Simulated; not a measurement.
# The cost of calculations on GeSi

The system is a crystal of composition GeSi. A run at the HSE06 level (8 atoms, 6×4×4 k mesh) finished in 3.1 min, on 8 threads of an Arm Neoverse V1. Every run below took under five minutes.

Cell: 8 atoms, space group Pm, edges of 3.921, 6.788 and 6.789 Å, angles of 109.5°, 90° and 90°, 21.30 Å³ per atom. Single points with forces and stress, computed with an electronic-structure code. Settings: no spin polarisation.
- PBEsol (plane waves to 420 eV with PAW (an earlier set); 6×4×4 mesh): 9.3 s on 3 threads of an Intel Xeon at 2.3 GHz; gap 0.22 eV, pressure 0.0 GPa, largest force 0.005 eV/Å
- r²SCAN (plane waves to 500 eV with PAW (an earlier set); 10×6×6 mesh): 49 s on 4 threads of an Arm Neoverse V1; gap 0.53 eV, pressure 0.2 GPa, largest force 0.032 eV/Å
- HSE06 (plane waves to 420 eV with PAW (an earlier set); 6×4×4 mesh; also bands on a path and fields on a grid): 3.1 min on 8 threads of an Arm Neoverse V1; gap 0.87 eV, pressure 0.4 GPa, largest force 0.011 eV/Å

No ratio to PBEsol is drawn for r²SCAN or HSE06, since the runs differ in hardware and settings. From PBEsol to HSE06 the gap goes from 0.22 to 0.87 eV.

Starting cell: 8 atoms, space group Pm, edges of 3.905, 6.450 and 6.764 Å, angles of 90°, 21.29 Å³ per atom. Relaxations of cell and atoms, computed with an electronic-structure code. Settings: a 10×6×6 k mesh; no spin polarisation.
- PBEsol (plane waves to 420 eV with PAW (an earlier set)): 68 s on 4 threads of an Intel Xeon Platinum 8488C (Sapphire Rapids); relaxed volume 21.27 Å³/atom, gap 0.08 eV
- r²SCAN (plane waves to 500 eV with PAW (an earlier set); also fields on a grid): 3.8 min on 4 threads of an Intel Xeon Platinum 8259CL (Cascade Lake); relaxed volume 21.34 Å³/atom, gap 0.39 eV

No cost ratio is given, since the runs differ in hardware and settings.

The HSE06 run was launched with `dft run input.yaml --threads 8 --pin off --max-ram 22528MiB --backend cpu --events-out ev --progress --plain --runs-dir out`.

Each time is the wall time of a single run on a host shared with other jobs, which makes it rough. The program was a development build of December 2026, and later builds may differ in speed. Gaps are read on the k mesh, which can miss the band edges. The results hold for the settings shown, and need not be converged.
